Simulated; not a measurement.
# Timings for C2H6Li2O2: PBE, PBE0 and more

C2H6Li2O2 has 12 atoms, and is taken here as neutral and with spin multiplicity 3, which need not be its ground state. A run at the PBE0-D4/def2-TZVP level (188 basis functions) took 5.5 s, on 4 threads of an Arm Neoverse V1. Every run below took under ten seconds.

Neighbour distances: C–O 1.38 Å, Li–O 1.77 to 1.78 Å, Li–Li 2.26 Å, C–H 1.11 to 1.12 Å. Single points, run with an electronic-structure code. Settings: def2-TZVP (188 functions); unrestricted; no search from other starts. Each run used 4 threads of an Arm Neoverse V1.

| Method | Energy (hartree) | Wall time | Notes |
| --- | --- | --- | --- |
| PBE-D4 | −245.07141 | 3.2 s | started from an earlier run |
| r²SCAN-D4 | −245.24022 | 7.5 s | started from an earlier run |
| PBE0-D4 | −245.06819 | 5.5 s |  |

No ratio to PBE-D4 is drawn for r²SCAN-D4 or PBE0-D4, because of different settings or a start from an earlier run.

The PBE0-D4 run was launched with `dft run in.yaml --threads 4 --pin off --events-out ev --progress --plain --max-ram 3916MiB`.

Each time is the wall time of a single run on a host shared with other jobs, which makes it rough. The times of the program are those of a development build of December 2026. Results belong to these settings; their convergence is not shown here.
